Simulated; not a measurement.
What PBE and CCSD(T) cost for CH7AlBNO

CH7AlBNO has 12 atoms, and is taken here as neutral and with spin multiplicity 1. A run at the CCSD(T)/def2-TZVPP level (264 basis functions) took 2.9 min, on 4 threads of an Arm Neoverse V1. Every run below took under five minutes.

Neighbour distances include: Al–O 1.70 Å, Al–N 1.97 Å, Al–C 2.07 Å, Al–B 2.56 Å. Single points, run with an electronic-structure code. Each run used 4 threads of an Arm Neoverse V1.

Method     Basis                       Energy (hartree)  Correlation energy (hartree)  HOMO–LUMO gap (eV)  Dipole (D)  Wall time  Notes
PBE-D4     def2-TZVPP (264 functions)  −439.33976        –                             4.76                3.91        2.8 s      also forces
r²SCAN-D4  def2-TZVPP (264 functions)  −439.58612        –                             5.25                3.93        5.5 s      also forces
PBE0-D4    def2-TZVPP (264 functions)  −439.38029        –                             6.74                –           3.5 s
ωB97M-V    def2-TZVPP (264 functions)  −439.62114        –                             10.58               3.84        13 s       also forces
ωB97X-V    def2-TZVPP (264 functions)  −439.62006        –                             11.03               –           8.5 s
B2PLYP     def2-TZVPP (264 functions)  −439.44615        –                             –                   –           6.5 s      9 frozen orbitals
MP2        def2-QZVPP (508 functions)  −438.89671        −0.87994                      –                   –           32 s       9 frozen orbitals
CCSD(T)    def2-TZVPP (264 functions)  −438.89276        −0.89294                      –                   –           2.9 min    9 frozen orbitals

At the same numerical settings on the same kind of machine, r²SCAN-D4/def2-TZVPP took about 2.0 times as long as PBE-D4/def2-TZVPP, and ωB97M-V/def2-TZVPP about 4.5 times. No ratio to PBE-D4/def2-TZVPP is drawn for the other higher levels, since the runs differ in settings.

The CCSD(T)/def2-TZVPP run was launched with:
    dft run in.yaml --threads 4 --pin off --events-out ev --progress --plain --max-ram 10444MiB

Each time is the wall time of a single run on a host shared with other jobs, which makes it rough. The times of the program are those of a development build of December 2026. Unless noted, its times include a search for a lower state from other starts. The results hold for the settings shown, and need not be converged.
